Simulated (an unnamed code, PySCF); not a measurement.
What r²SCAN and CCSD(T) cost for C5H3FN2

C5H3FN2 (SMILES N#Cc1cc[nH]c1F) has 11 atoms, and is taken here as neutral and with spin multiplicity 1. A run at the CCSD(T)/def2-SVP level (127 basis functions) took 29 s in the unnamed code, on 2 threads of an Intel Xeon at 2.7 GHz.

Neighbour distances include: C–F 1.32 Å, C–N 1.16 to 1.39 Å, C–C 1.37 to 1.44 Å, N–H 1.01 Å. Single points, computed with the unnamed code. Hardware for each run: 2 threads of an Intel Xeon at 2.7 GHz.

Method   Basis                       Energy (hartree)  Correlation energy (hartree)  Wall time  Notes
MP2      def2-TZVPP (290 functions)  −400.94985        −1.40451                      13 s       8 frozen orbitals
CCSD(T)  def2-SVP (127 functions)    −400.29200        −1.20796                      29 s       8 frozen orbitals

No ratio is drawn from the two times, since the runs differ in settings.

Another geometry was used too. Neighbour distances include: C–F 1.33 Å, C–N 1.15 to 1.37 Å, C–C 1.36 to 1.43 Å, N–H 1.01 Å. TDDFT calculation with polarisability and fields on a grid, computed with PySCF 2.14.0 (with in-house routines). Settings: def2-SVPD (187 functions); density fitting; PBE0 (6 singlets and 2 triplets). Result: lowest singlet excitation 5.94 eV, HOMO–LUMO gap 6.66 eV.

Neighbour distances include: C–F 1.33 Å, C–N 1.15 to 1.37 Å, C–C 1.36 to 1.43 Å, N–H 1.01 Å. Single point, computed with the unnamed code. Settings: def2-SVP (127 functions); no search from other starts. r²SCAN-D4 took 1.9 s on 2 threads of an Intel Xeon at 2.7 GHz. Result: energy −401.13769 hartree.

The CCSD(T)/def2-SVP run was launched with:
    dft run input.yaml --threads 2 --pin off --max-ram 4350MiB --events-out events.jsonl --progress --plain --runs-dir runs

Each time is the wall time of a single run on a shared host, where other jobs can slow it. The unnamed code was a development build of December 2026, and later builds may differ in speed. Unless noted, its times include a search for a lower state from other starts. Results belong to these settings; their convergence is not shown here.
